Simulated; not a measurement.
# What revPBE0 and PBE0-DH cost for CH3B2FSe

CH3B2FSe has 8 atoms, and is taken here with a charge of +1 and with spin multiplicity 2. A run at the PBE0-DH/6-31G* level (94 basis functions) took 2.8 s, on 4 threads of an AMD EPYC 7B13 (Zen 3). Every run below took under a minute.

Neighbour distances include: B–Se 1.93 to 1.94 Å, C–F 1.39 Å, B–C 1.55 Å, B–B 1.59 Å. Single points, run with an electronic-structure code. Settings: unrestricted. Each one ran with 4 threads of an AMD EPYC 7B13 (Zen 3).

| Method | Basis | Energy (hartree) | Wall time | Notes |
| --- | --- | --- | --- | --- |
| revPBE0-D3(BJ)-ATM | def2-TZVP (190 functions) | −2612.56618 | 17 s | scalar-relativistic; also forces |
| PBE0-DH | 6-31G* (94 functions) | −2589.72780 | 2.8 s | 13 frozen orbitals |

No ratio is drawn from the two times, since the runs differ in settings.

The PBE0-DH/6-31G* run was launched with `dft run in.yaml --threads 4 --pin off --events-out ev --progress --plain --max-ram 10444MiB`.

Each time is the wall time of a single run on a host shared with other jobs, which makes it rough. The times of the program are those of a development build of December 2026. Unless noted, its times include a search for a lower state from other starts. Results belong to these settings; their convergence is not shown here.
